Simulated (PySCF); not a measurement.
# C3H11NSi2: results and run times by method

C3H11NSi2 (SMILES C=CCN([SiH3])[SiH3]) has 17 atoms, and is taken here as neutral and with spin multiplicity 1. An NMR calculation at the PBE0/pcSseg-1 level (171 basis functions) finished in 37 s in PySCF, on 1 thread of an Intel Xeon Platinum 8375C (Ice Lake). Every run below took under a minute.

Neighbour distances include: Si–N 1.74 Å, C–N 1.45 Å, C–C 1.32 to 1.50 Å, Si–H 1.46 to 1.47 Å. NMR calculations with fields on a grid, run with PySCF 2.14.0 (with in-house routines). Settings: density fitting. Each run used 1 thread of an Intel Xeon Platinum 8375C (Ice Lake).
- KT2 (6-311G**, 190 functions): 52 s; mean C shielding 91.2 ppm, mean H shielding 27.10 ppm, HOMO–LUMO gap 4.64 eV
- PBE0 (pcSseg-1, 171 functions; also field gradients): 37 s; mean C shielding 78.3 ppm, mean H shielding 26.95 ppm, HOMO–LUMO gap 6.93 eV

No ratio is drawn from the two times, since the runs differ in settings.

Each time is the wall time of a single run on a shared host, where other jobs can slow it. The results hold for the settings shown, and need not be converged.
